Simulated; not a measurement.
# In3GaAs4: results and run times by method

The system is a crystal of composition In3GaAs4. A run at the HSE06 level (8 atoms, 4×4×2 k mesh) needed 5.3 min, on 4 threads of an Arm Neoverse V1. Every run below took under ten minutes.

Cell: 8 atoms, space group Cm, edges of 7.345, 7.345 and 7.352 Å, angles of 99.5°, 99.5° and 33.6°, 26.99 Å³ per atom. Single points with forces, stress and bands on a path, computed with an electronic-structure code. Settings: no spin polarisation. Hardware for each run: 4 threads of an Arm Neoverse V1.
- PBE (plane waves to 420 eV with PAW; 6×6×4 mesh; also fields on a grid): 42 s; no gap, pressure 2.2 GPa, largest force 0.051 eV/Å
- r²SCAN (plane waves to 500 eV with PAW; 6×6×4 mesh; also fields on a grid): 51 s; gap 0.13 eV, pressure 0.0 GPa, largest force 0.002 eV/Å
- HSE06 (plane waves to 420 eV with PAW; 4×4×2 mesh): 5.3 min; gap 0.45 eV, pressure 0.0 GPa, largest force 0.067 eV/Å

No ratio to PBE is drawn for r²SCAN or HSE06, since the runs differ in settings.

Starting cell: 8 atoms, space group Cm, edges of 4.255, 7.370 and 7.370 Å, angles of 99.6°, 90° and 106.8°, 27.24 Å³ per atom. Relaxations of cell and atoms, run with an electronic-structure code. Settings: a 6×6×4 k mesh; no spin polarisation. Each run used 4 threads of an Arm Neoverse N1.
- PBEsol (plane waves to 420 eV with PAW): 2.9 min; relaxed volume 26.76 Å³/atom, no gap
- r²SCAN (plane waves to 500 eV with PAW): 6.5 min; relaxed volume 27.01 Å³/atom, gap 0.12 eV

No ratio is drawn from the two times, since the runs differ in settings.

The HSE06 run was launched with `dft run input.yaml --threads 4 --pin off --max-ram 6451MiB --backend cpu --events-out ev --progress --plain --runs-dir out`.

Times are wall-clock times, each measured once on a shared host, where other jobs can slow it. The times of the program are those of a development build of December 2026. Gaps are read on the k mesh, which can miss the band edges. The results hold for the settings shown, and need not be converged.
